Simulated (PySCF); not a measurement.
# What revPBE and B3LYP cost for BiH12O6

BiH12O6 has 19 atoms, and is taken here with a charge of +3 and with spin multiplicity 1. A run at the B3LYP level (170 basis functions) took 11 s in PySCF, on 4 threads of an Arm Neoverse V1, building on an earlier run. Every run below took under a minute.

Neighbour distances: Bi–O 2.42 Å, O–H 0.98 Å. Single points with forces, run with PySCF 2.14.0. Settings: Bi def2-SVP with ECP60, O def2-SVP, H def2-SVP (170 functions); density fitting; started from an earlier run. Each run used 4 threads of an Arm Neoverse V1.
- revPBE: 11 s; energy −671.73468 hartree, HOMO–LUMO gap 5.72 eV
- HF: 4.8 s; energy −668.36653 hartree, HOMO–LUMO gap 15.06 eV
- B3LYP: 11 s; energy −671.87707 hartree, HOMO–LUMO gap 7.84 eV
- CAM-B3LYP: 15 s; energy −671.61602 hartree, HOMO–LUMO gap 10.78 eV

No ratio to revPBE is drawn for B3LYP or CAM-B3LYP, because of a start from an earlier run.

The B3LYP run was launched with `OMP_NUM_THREADS=4 python run.py`.

Times are wall-clock times, each measured once on a host shared with other jobs, which makes it rough. The results hold for the settings shown, and need not be converged.
